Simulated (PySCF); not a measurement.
The cost of calculations on C5H12GaN

C5H12GaN (SMILES C[NH][Ga]1[CH2]CC[CH2]1) has 19 atoms, and is taken here as neutral and with spin multiplicity 1. An NMR calculation at the PBE0/pcSseg-1 level (203 basis functions) finished in 32 s in PySCF, on 1 thread of an Arm Neoverse V2. Every run below took under a minute.

Neighbour distances include: Ga–N 1.81 Å, Ga–C 1.98 Å, C–N 1.44 Å, C–C 1.54 Å. NMR calculations, run with PySCF 2.14.0 (with in-house routines). Settings: pcSseg-1 (203 functions); density fitting. Each run used 1 thread of an Arm Neoverse V2.

Method  Mean C shielding (ppm)  Mean H shielding (ppm)  HOMO–LUMO gap (eV)  Wall time  Notes
PBE     156.0                   29.50                   4.58                42 s
PBE0    162.5                   29.72                   6.66                32 s       also field gradients

No cost ratio is given, since the runs differ in settings.

Times are wall-clock times, each measured once on a host shared with other jobs, which makes it rough. The results hold for the settings shown, and need not be converged.
